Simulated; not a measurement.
# How long does r²SCAN take for Rb2S3?

The system is a crystal of composition Rb2S3. A relaxation of cell and atoms at the r²SCAN+rVV10 level (10 atoms, 4×4×4 k mesh) needed 2.6 min, on 4 threads of an Arm Neoverse V1.

Starting cell: 10 atoms, space group R-3c, edges of 10.458 Å, angles of 36.8°, 36.72 Å³ per atom. Relaxation of cell and atoms, run with an electronic-structure code. Settings: plane waves to 500 eV with PAW; a 4×4×4 k mesh; no spin polarisation. r²SCAN+rVV10 took 2.6 min on 4 threads of an Arm Neoverse V1. Result: relaxed volume 35.18 Å³/atom, no gap.

Starting cell: 10 atoms, space group R-3c, edges of 7.867 Å, angles of 55.3°, 30.66 Å³ per atom. Relaxation of cell and atoms, computed with an electronic-structure code. Settings: plane waves to 420 eV with PAW; a 4×4×4 k mesh; no spin polarisation. PBEsol took 72 s on 4 threads of an Arm Neoverse V1. Result: relaxed volume 36.72 Å³/atom, no gap.

The r²SCAN+rVV10 run was launched with `dft run input.yaml --threads 4 --pin off --max-ram 4608MiB --backend cpu --events-out ev --progress --plain --runs-dir out`.

Times are wall-clock times, each measured once on a host shared with other jobs, which makes it rough. The program was a development build of December 2026, and later builds may differ in speed. Results belong to these settings; their convergence is not shown here.
